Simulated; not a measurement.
# The cost of calculations on GaSiHOCl

GaSiHOCl has 5 atoms, and is taken here with a charge of +1 and with spin multiplicity 3, which need not be its ground state. A run at the r²SCAN-D4/def2-SVP level (87 basis functions) finished in 3.3 s, on 2 threads of an Intel Xeon Platinum 8259CL (Cascade Lake).

Neighbour distances: Ga–Cl 2.22 Å, Ga–O 2.12 Å, Si–O 1.52 Å. No bond of normal length joins GaSiOCl and H, which come within 2.23 Å. Single points, run with an electronic-structure code. Settings: unrestricted. Hardware for each run: 2 threads of an Intel Xeon Platinum 8259CL (Cascade Lake).
- r²SCAN-D4 (def2-SVP, 87 functions; no search from other starts): 3.3 s; energy −2749.41665 hartree
- HF (STO-3G, 42 functions): 9.0 s; energy −2715.32019 hartree

No ratio is drawn from the two times, since the runs differ in settings. ⟨S²⟩ of the unrestricted determinant reaches 2.52, against 2.00 for a pure spin state.

The r²SCAN-D4/def2-SVP run was launched with `dft run input.yaml --threads 2 --pin off --max-ram 4350MiB --events-out events.jsonl --progress --plain --runs-dir runs`.

Each time is the wall time of a single run on a shared host, where other jobs can slow it. The program was a development build of December 2026, and later builds may differ in speed. Unless noted, its times include a search for a lower state from other starts. The results hold for the settings shown, and need not be converged.
